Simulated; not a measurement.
# C2H6AlGaO: results and run times by method

C2H6AlGaO has 11 atoms, and is taken here as neutral and with spin multiplicity 1. A run at the CCSD(T)/def2-TZVPP level (267 basis functions) needed 4.0 min, on 4 threads of an Arm Neoverse V1. Every run below took under five minutes.

Neighbour distances include: Ga–Al 2.53 Å, Ga–C 1.93 Å, Al–O 1.74 Å, C–O 1.33 Å. Single points, run with an electronic-structure code. Each one ran with 4 threads of an Arm Neoverse V1.

| Method | Basis | Energy (hartree) | Correlation energy (hartree) | HOMO–LUMO gap (eV) | Dipole (D) | Wall time | Notes |
| --- | --- | --- | --- | --- | --- | --- | --- |
| PBE-D4 | def2-TZVPP (267 functions) | −2321.81318 | – | 4.31 | 0.77 | 3.5 s | also forces |
| r²SCAN-D4 | def2-TZVPP (267 functions) | −2322.30763 | – | 4.73 | 0.81 | 7.5 s | also forces |
| PBE0-D4 | def2-TZVPP (267 functions) | −2321.88448 | – | 6.16 | – | 4.6 s |  |
| ωB97M-V | def2-TZVPP (267 functions) | −2322.23684 | – | 10.07 | 0.94 | 17 s | also forces |
| ωB97X-V | def2-TZVPP (267 functions) | −2322.15832 | – | 10.34 | – | 12 s |  |
| B2PLYP | def2-TZVPP (267 functions) | −2321.81828 | – | – | – | 8.0 s | 17 frozen orbitals |
| MP2 | def2-QZVPP (510 functions) | −2320.57742 | −1.17540 | – | – | 32 s | 17 frozen orbitals |
| CCSD(T) | def2-TZVPP (267 functions) | −2320.29840 | −0.95104 | – | – | 4.0 min | 17 frozen orbitals |

At the same numerical settings on the same kind of machine, r²SCAN-D4/def2-TZVPP took about 2.1 times as long as PBE-D4/def2-TZVPP, and ωB97M-V/def2-TZVPP about 4.7 times. No ratio to PBE-D4/def2-TZVPP is drawn for the other higher levels, since the runs differ in settings.

The CCSD(T)/def2-TZVPP run was launched with `dft run in.yaml --threads 4 --pin off --events-out ev --progress --plain --max-ram 10444MiB`.

Times are wall-clock times, each measured once on a host shared with other jobs, which makes it rough. The times of the program are those of a development build of December 2026. Unless noted, its times include a search for a lower state from other starts. Results belong to these settings; their convergence is not shown here.
